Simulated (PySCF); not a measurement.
How long does B3LYP take for C2H7NOSi?

C2H7NOSi (SMILES CC(=O)N[SiH3]) has 12 atoms, and is taken here as neutral and with spin multiplicity 1. An NMR calculation at the B3LYP/pcSseg-2 level (285 basis functions) took 36 s in PySCF, on 1 thread of an Arm Neoverse V2. Every run below took under a minute.

Neighbour distances include: Si–N 1.77 Å, C–O 1.22 Å, C–N 1.37 Å, C–C 1.51 Å. NMR calculations, run with PySCF 2.14.0 (with in-house routines). Settings: pcSseg-2 (285 functions); density fitting.

Method  Mean C shielding (ppm)  Mean H shielding (ppm)  HOMO–LUMO gap (eV)  Wall time  Hardware
KT2     85.9                    27.73                   5.41                44 s       1 thread, Arm Neoverse V2
PBE     78.3                    27.68                   5.17                44 s       1 thread, Arm Neoverse V2
B3LYP   75.2                    27.98                   7.17                36 s       1 thread, Arm Neoverse V2
PBE0    80.6                    27.82                   7.70                35 s       1 thread, Arm Neoverse V1

With matching settings and hardware, B3LYP took about 0.82 times as long as PBE. A ratio under one can come from fewer iterations or a quieter host. No ratio to PBE is drawn for PBE0, since the runs differ in hardware.

Each time is the wall time of a single run on a host shared with other jobs, which makes it rough. The results hold for the settings shown, and need not be converged.
